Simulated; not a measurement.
Mg5Si: results and run times by method

Mg5Si has 6 atoms, and is taken here with a charge of +1 and with spin multiplicity 2. A run at the CCSD(T)/def2-SVP level (108 basis functions) needed 56 s, on 4 threads of an Intel Xeon at 2.6 GHz, building on an earlier run. Every run below took under a minute.

Neighbour distances: Mg–Si 2.48 to 2.60 Å, Mg–Mg 3.02 to 3.35 Å. Single points, run with an electronic-structure code. Settings: unrestricted; no search from other starts; started from an earlier run. Each one ran with 4 threads of an Intel Xeon at 2.6 GHz.

Method     Basis                      Energy (hartree)  Correlation energy (hartree)  Wall time  Notes
PBE-D4     def2-TZVP (197 functions)  −1288.93188       –                             6.0 s      also forces
r²SCAN-D4  def2-TZVP (197 functions)  −1289.50736       –                             12 s
LC-ωPBE    def2-TZVP (197 functions)  −1289.14435       –                             14 s
PBE0-D4    def2-TZVP (197 functions)  −1289.03741       –                             10 s
ωB97X-V    def2-TZVP (197 functions)  −1289.41282       –                             28 s
MP2        def2-TZVP (197 functions)  −1287.81204       −1.04146                      7.0 s      10 frozen orbitals
CCSD(T)    def2-SVP (108 functions)   −1286.62059       −0.30564                      56 s       10 frozen orbitals

No ratio to PBE-D4/def2-TZVP is drawn for the higher levels, since the runs differ in settings. ⟨S²⟩ of the unrestricted determinant reaches 1.66, against 0.75 for a pure spin state.

The CCSD(T)/def2-SVP run was launched with:
    dft run in.yaml --threads 4 --pin off --events-out ev --progress --plain --max-ram 4787MiB

Times are wall-clock times, each measured once on a host shared with other jobs, which makes it rough. The program was a development build of December 2026, and later builds may differ in speed. Results belong to these settings; their convergence is not shown here.
